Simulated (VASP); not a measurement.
# Timings for Sr4Hf3ZrO12: PBEsol and HSE06

The system is a periodic cell of composition Sr4Hf3ZrO12. A run at the HSE06 level (40 atoms, 1×1×1 k mesh) took 17 min in VASP, with 1 MPI rank on an Intel Xeon Platinum 8259CL (Cascade Lake).

Cell: 40 atoms, edges of 8.148 Å, angles of 90°, 13.52 Å³ per atom. Single points with forces and stress, computed with VASP 6.6.1. Settings: plane waves to 520 eV with PAW (Hf_pv, O, Sr_sv, Zr_sv); no spin polarisation.

| Method | k mesh | Gap (eV) | Pressure (GPa) | Largest force (eV/Å) | Wall time | Hardware | Notes |
| --- | --- | --- | --- | --- | --- | --- | --- |
| PBEsol | 1×1×1 shifted | 4.59 | −0.7 | 0.176 | 22 min | 1 MPI rank, AMD EPYC 7R13 (Zen 3) | symmetry off |
| HSE06 | 1×1×1 | 5.52 | 1.3 | 0.164 | 17 min | 1 MPI rank, Intel Xeon Platinum 8259CL (Cascade Lake) | PRECFOCK = Fast; also fields on a grid |

No ratio is drawn from the two times, since the runs differ in hardware and settings. The time of HSE06 includes a first step with PBE, which took 4.2 min.

Each step of the HSE06 run was launched with `mpirun -np 1 vasp_gam > vasp.out`.

Times are wall-clock times, each measured once on a shared host, where other jobs can slow it. Gaps are read on the k mesh, which can miss the band edges. The 1×1×1 mesh is coarse, and a denser one would cost more. Results belong to these settings; their convergence is not shown here.
